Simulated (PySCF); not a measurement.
# The cost of calculations on C3H8B2FN

C3H8B2FN (SMILES C=C(C)BNBF) has 15 atoms, and is taken here as neutral and with spin multiplicity 1. An NMR calculation at the LC-ωPBE/pcSseg-1 level (159 basis functions) took 27 s in PySCF, on 1 thread of an AMD EPYC 7R43 (Zen 3).

Neighbour distances include: B–F 1.33 Å, C–C 1.34 to 1.50 Å, B–N 1.41 to 1.42 Å, B–C 1.56 Å. NMR calculations, run with PySCF 2.14.0 (with in-house routines). Settings: pcSseg-1 (159 functions); density fitting; continuum solvent, chloroform. Each one ran with 1 thread of an AMD EPYC 7R43 (Zen 3).

| Method | Mean C shielding (ppm) | Mean H shielding (ppm) | HOMO–LUMO gap (eV) | Wall time |
| --- | --- | --- | --- | --- |
| BP86 | 69.2 | 27.16 | 4.26 | 19 s |
| LC-ωPBE | 76.1 | 27.25 | 11.18 | 27 s |

With matching settings and hardware, LC-ωPBE took about 1.4 times as long as BP86.

Each time is the wall time of a single run on a shared host, where other jobs can slow it. Results belong to these settings; their convergence is not shown here.
